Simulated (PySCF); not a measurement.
# How long does CCSD(T) take for LaHF2?

LaHF2 has 4 atoms, and is taken here as neutral and with spin multiplicity 1. A run at the CCSD(T)/def2-TZVPP level (132 basis functions) needed 2.1 min in PySCF, on 1 thread of an AMD EPYC 9R45 (Zen 5). Every run below took under five minutes.

Neighbour distances: La–F 2.13 Å, La–H 2.14 Å. Single points, computed with PySCF 2.14.0. Settings: def2-TZVPP (132 functions); density fitting; core potential. Each one ran with 1 thread of an AMD EPYC 9R45 (Zen 5).

| Method | Energy (hartree) | Correlation energy (hartree) | HOMO–LUMO gap (eV) | Dipole (D) | Wall time | Notes |
| --- | --- | --- | --- | --- | --- | --- |
| PBE-D4 | −231.93603 | – | 2.88 | 4.63 | 5.4 s |  |
| SVWN5 | −230.75880 | – | 2.86 | 4.57 | 3.9 s |  |
| r²SCAN-D4 | −232.03690 | – | 3.64 | 4.84 | 7.8 s |  |
| B3LYP-D4 | −232.12613 | – | 4.22 | 4.89 | 3.6 s |  |
| PBE0-D4 | −231.90879 | – | 4.72 | 4.89 | 3.3 s |  |
| ωB97M-V | −231.96986 | – | 7.88 | 5.04 | 23 s |  |
| B2PLYP | −231.91429 | – | – | – | 3.6 s | 2 frozen orbitals |
| CCSD(T) | −231.63454 | −0.78856 | – | – | 2.1 min | 2 frozen orbitals |

On like hardware and at like settings, ωB97M-V took about 4.3 times as long as PBE-D4, B2PLYP about 0.67 times and CCSD(T) about 23 times. A ratio under one can come from fewer iterations or a quieter host.

The CCSD(T) run was launched with `python input.py`.

Each time is the wall time of a single run on a host shared with other jobs, which makes it rough. The results hold for the settings shown, and need not be converged.
